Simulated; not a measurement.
# C2H8F3PSi2: results and run times by method

C2H8F3PSi2 (SMILES FC(F)(F)C[SiH2][SiH2]P) has 16 atoms, and is taken here as neutral and with spin multiplicity 1. A run at the CCSD(T)/def2-SVP level (164 basis functions) finished in 79 s, on 2 threads of an Intel Xeon at 2.7 GHz.

Neighbour distances include: Si–P 2.28 Å, Si–Si 2.35 Å, Si–C 1.91 Å, C–F 1.34 to 1.36 Å. Single points, run with an electronic-structure code. Each run used 2 threads of an Intel Xeon at 2.7 GHz.

| Method | Basis | Energy (hartree) | Correlation energy (hartree) | Wall time | Notes |
| --- | --- | --- | --- | --- | --- |
| MP2 | def2-TZVPP (393 functions) | −1299.01259 | −1.48012 | 27 s | 20 frozen orbitals |
| CCSD(T) | def2-SVP (164 functions) | −1298.00237 | −1.25371 | 79 s | 20 frozen orbitals |

No cost ratio is given, since the runs differ in settings.

Another geometry was used too. Neighbour distances include: Si–P 2.24 Å, Si–Si 2.33 Å, Si–C 1.92 Å, C–F 1.35 Å. Single point, computed with an electronic-structure code. Settings: def2-SVP (164 functions); no search from other starts. r²SCAN-D4 took 4.5 s on 2 threads of an Intel Xeon at 2.7 GHz. Result: energy −1300.08655 hartree.

The CCSD(T)/def2-SVP run was launched with `dft run input.yaml --threads 2 --pin off --max-ram 5220MiB --events-out events.jsonl --progress --plain --runs-dir runs`.

Times are wall-clock times, each measured once on a shared host, where other jobs can slow it. The program was a development build of December 2026, and later builds may differ in speed. Unless noted, its times include a search for a lower state from other starts. Results belong to these settings; their convergence is not shown here.
